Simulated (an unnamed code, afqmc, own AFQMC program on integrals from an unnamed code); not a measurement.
# GeNH2: results and run times by method

GeNH2 has 4 atoms, and is taken here with a charge of +1 and with spin multiplicity 1. A run at the CCSDT(Q)/cc-pVTZ level (101 basis functions) needed 5.5 s in the unnamed code, on one NVIDIA H100 GPU and 2 threads of an AMD EPYC 7R13 (Zen 3).

Neighbour distances: Ge–N 1.73 Å, Ge–H 1.53 Å. Single points, run with the unnamed code.

| Method | Basis | Energy (hartree) | Correlation energy (hartree) | Wall time | Hardware | Notes |
| --- | --- | --- | --- | --- | --- | --- |
| PBE | cc-pVTZ (101 functions) | −2132.13944 | – | 13 s | 1 thread, AMD EPYC 7R13 (Zen 3) | unrestricted |
| r²SCAN | cc-pVTZ (101 functions) | −2132.48371 | – | 32 s | 1 thread, AMD EPYC 7R13 (Zen 3) | unrestricted |
| HF | cc-pVTZ (101 functions) | −2130.61871 | – | 12 s | 1 thread, AMD EPYC 7R13 (Zen 3) | unrestricted |
| HSE06 | cc-pVTZ (101 functions) | −2132.19148 | – | 13 s | 1 thread, AMD EPYC 7R13 (Zen 3) | unrestricted |
| PBE0 | cc-pVTZ (101 functions) | −2132.19361 | – | 11 s | 1 thread, AMD EPYC 7R13 (Zen 3) | unrestricted |
| ωB97M-V | cc-pVTZ (101 functions) | −2132.37809 | – | 42 s | 1 thread, AMD EPYC 7R13 (Zen 3) | unrestricted |
| B2PLYP | cc-pVTZ (101 functions) | −2132.06426 | – | 21 s | 1 thread, AMD EPYC 7R13 (Zen 3) | 15 frozen orbitals; unrestricted |
| MP2 | cc-pVDZ (51 functions) | −2130.72640 | −0.20016 | 7.5 s | 1 thread, Arm Neoverse V2 | no frozen orbitals; unrestricted |
| RPA@PBE | cc-pVTZ (101 functions) | −2131.02231 | −0.46314 | 20 s | 1 thread, AMD EPYC 7R13 (Zen 3) | 15 frozen orbitals; unrestricted |
| SC-NEVPT2(6,6) | 6-31G (42 functions) | −2130.27070 | – | 2.3 s | 1 thread, Arm Neoverse V2 | frozen core |
| CCSD(T) | cc-pVTZ (101 functions) | −2130.86702 | −0.29531 | 9.0 s | 1 thread, AMD EPYC 7R13 (Zen 3) | 15 frozen orbitals |
| CCSD(T) | def2-QZVPP (206 functions) | −2130.88948 | −0.31022 | 14 s | 1 × NVIDIA H100 + 1 thread, AMD EPYC 7R13 (Zen 3) | 15 frozen orbitals |
| CCSDT(Q) | cc-pVTZ (101 functions) | −2130.87088 | −0.29916 | 5.5 s | 1 × NVIDIA H100 + 2 threads, AMD EPYC 7R13 (Zen 3) | 15 frozen orbitals |

No ratio to PBE/cc-pVTZ is drawn for the higher levels, because of different hardware or settings or searches for a lower state. ⟨S²⟩ of the unrestricted determinant reaches 0.99, against 0.00 for a pure spin state. CCSDT(Q)/cc-pVTZ lies 3.86 millihartree below CCSD(T)/cc-pVTZ. The T1 diagnostic reaches 0.046, so coupled cluster is less dependable here than usual.

The geometry is the same as above. Single point, run with afqmc (an in-house AFQMC program). Settings: cc-pVDZ (51 functions); 10 correlated electrons; integrals made beforehand. AFQMC/CISD (phaseless, with the CISD trial state; statistical error 0.72 millihartree) result: energy −2130.73186 hartree.

The CCSDT(Q)/cc-pVTZ run was launched with `dft run in.yaml --threads 2 --pin off --events-out ev --progress --plain --max-ram 24576MiB --backend cuda --devices 0, --max-vram 18GiB`.

Each time is the wall time of a single run on a host shared with other jobs, which makes it rough. Other jobs may have used the GPU too. The unnamed code was a development build of December 2026, and later builds may differ in speed. Unless noted, its times include a search for a lower state from other starts. The results hold for the settings shown, and need not be converged.
